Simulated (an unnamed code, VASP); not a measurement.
# How long does r²SCAN take for Ba2H3I?

The system is a crystal of composition Ba2H3I. A relaxation of cell and atoms at the r²SCAN+rVV10 level (6 atoms, 6×6×4 k mesh) took 56 min in VASP, with 1 MPI rank on an AMD EPYC (Zen 5).

Starting cell: 6 atoms, space group P3m1, edges of 4.170, 4.170 and 8.958 Å, angles of 90°, 90° and 120°, 22.48 Å³ per atom. Relaxation of cell and atoms, computed with VASP 6.6.1. Settings: plane waves to 550 eV with PAW (Ba_sv, H, I); a 6×6×4 k mesh; no spin polarisation. r²SCAN+rVV10 took 56 min with 1 MPI rank on an AMD EPYC (Zen 5). Result: relaxed volume 24.22 Å³/atom, gap 2.34 eV.

The time of r²SCAN+rVV10 includes a first relaxation with PBE, which took 10 min.

Starting cell: 6 atoms, space group P1, edges of 4.231, 4.187 and 9.064 Å, angles of 90.7°, 89.9° and 120.3°, 23.10 Å³ per atom. Relaxation of cell and atoms, computed with the unnamed code. Settings: plane waves to 420 eV with PAW; a 6×6×2 k mesh; no spin polarisation; PBEsol. Result: relaxed volume 22.65 Å³/atom, gap 1.85 eV.

Each step of the r²SCAN+rVV10 run was launched with `mpirun -np 1 vasp_std > vasp.out`.

Times are wall-clock times, each measured once on a host shared with other jobs, which makes it rough. Gaps are read on the k mesh, which can miss the band edges. The results hold for the settings shown, and need not be converged.
